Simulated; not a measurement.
# Timings for CH4BSi: PBE, CCSD(T) and more

CH4BSi has 7 atoms, and is taken here as neutral and with spin multiplicity 2. A run at the CCSD(T)/def2-TZVPP level (160 basis functions) finished in 44 s, on 2 threads of an Intel Xeon Platinum 8488C (Sapphire Rapids). Every run below took under a minute.

Neighbour distances include: Si–C 1.77 Å, B–Si 2.10 Å, B–C 1.44 Å, Si–H 1.51 to 1.67 Å. Single points, run with an electronic-structure code. Settings: def2-TZVPP (160 functions); unrestricted. Hardware for each run: 2 threads of an Intel Xeon Platinum 8488C (Sapphire Rapids).

| Method | Energy (hartree) | Correlation energy (hartree) | Wall time | Notes |
| --- | --- | --- | --- | --- |
| PBE-D4 | −354.54004 | – | 2.1 s |  |
| r²SCAN-D4 | −354.71688 | – | 5.0 s |  |
| B3LYP-D4 | −354.81814 | – | 3.6 s |  |
| PBE0-D4 | −354.57788 | – | 3.0 s |  |
| ωB97M-V | −354.71971 | – | 7.5 s |  |
| CCSD(T) | −354.16951 | −0.42829 | 44 s | 7 frozen orbitals |

No ratio to PBE-D4 is drawn for the higher levels, because of different settings or searches for a lower state.

The CCSD(T) run was launched with `dft run in.yaml --threads 2 --pin off --events-out ev --progress --plain --max-ram 4352MiB`.

Times are wall-clock times, each measured once on a shared host, where other jobs can slow it. The program was a development build of December 2026, and later builds may differ in speed. Unless noted, its times include a search for a lower state from other starts. Results belong to these settings; their convergence is not shown here.
